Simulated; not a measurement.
C4H8Br2: results and run times by method

C4H8Br2 has 14 atoms, and is taken here with a charge of +1 and with spin multiplicity 2. A run at the CCSD(T)/def2-TZVPP level (332 basis functions) took 4.6 min, on one NVIDIA H100 GPU and 2 threads of an AMD EPYC 7R13 (Zen 3).

Neighbour distances: C–Br 1.95 Å, C–C 1.51 to 1.52 Å, C–H 1.09 to 1.10 Å. Single points, run with an electronic-structure code. Settings: unrestricted. Each run used one NVIDIA H100 GPU and 2 threads of an AMD EPYC 7R13 (Zen 3).

Method     Basis                       Energy (hartree)  Correlation energy (hartree)  Wall time  Notes
PBE-D4     def2-TZVPP (332 functions)  −5304.30278       –                             13 s
r²SCAN-D4  def2-TZVPP (332 functions)  −5305.15239       –                             18 s
B3LYP-D4   def2-TZVPP (332 functions)  −5305.35099       –                             13 s
PBE0-D4    def2-TZVPP (332 functions)  −5304.48842       –                             12 s
ωB97M-V    def2-TZVPP (332 functions)  −5304.86870       –                             32 s
B2PLYP     def2-TZVPP (332 functions)  −5304.33996       –                             68 s       22 frozen orbitals
MP2        def2-QZVPP (646 functions)  −5302.67428       −1.88413                      54 s       22 frozen orbitals
CCSD(T)    def2-TZVPP (332 functions)  −5301.99695       −1.31301                      4.6 min    22 frozen orbitals

No ratio to PBE-D4/def2-TZVPP is drawn for the higher levels, because of different settings or searches for a lower state.

The CCSD(T)/def2-TZVPP run was launched with:
    dft run in.yaml --threads 2 --pin off --events-out ev --progress --plain --max-ram 31744MiB --backend cuda --devices 0, --max-vram 18GiB

Each time is the wall time of a single run on a shared host, where other jobs can slow it. Other jobs may have used the GPU too. The program was a development build of December 2026, and later builds may differ in speed. Unless noted, its times include a search for a lower state from other starts. The results hold for the settings shown, and need not be converged.
